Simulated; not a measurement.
# GeSiCl: results and run times by method

GeSiCl has 3 atoms, and is taken here as neutral and with spin multiplicity 6, which need not be its ground state. A run at the CCSDT(Q)/cc-pVDZ level (63 basis functions) took 49 s, on 1 thread of an Arm Neoverse V2. Every run below took under a minute.

Neighbour distances: Ge–Si 2.39 Å, Si–Cl 2.08 Å. Single points, computed with an electronic-structure code. Settings: cc-pVDZ (63 functions); unrestricted. Each run used 1 thread of an Arm Neoverse V2.

| Method | Energy (hartree) | Correlation energy (hartree) | Wall time | Notes |
| --- | --- | --- | --- | --- |
| LDA | −2820.67251 | – | 3.2 s |  |
| PBE | −2825.84229 | – | 6.5 s |  |
| r²SCAN | −2826.43229 | – | 6.5 s |  |
| HF | −2823.66742 | – | 1.3 s |  |
| B3LYP | −2826.55593 | – | 3.3 s |  |
| PBE0 | −2825.96200 | – | 3.2 s |  |
| ωB97M-V | −2826.32759 | – | 16 s |  |
| B2PLYP | −2825.79782 | – | 4.5 s | 24 frozen orbitals |
| RPA@PBE | −2824.04348 | −0.41698 | 9.5 s | 24 frozen orbitals |
| CCSD(T) | −2823.93170 | −0.26428 | 5.5 s | 24 frozen orbitals |
| CCSDT(Q) | −2823.93365 | −0.26622 | 49 s | 24 frozen orbitals |

No ratio to PBE is drawn for the higher levels, because of searches for a lower state. CCSDT(Q) lies 1.95 millihartree below CCSD(T).

The CCSDT(Q) run was launched with `dft run in.yaml --threads 1 --pin off --events-out ev --progress --plain --max-ram 2393MiB`.

Each time is the wall time of a single run on a shared host, where other jobs can slow it. The times of the program are those of a development build of December 2026. Unless noted, its times include a search for a lower state from other starts. The results hold for the settings shown, and need not be converged.
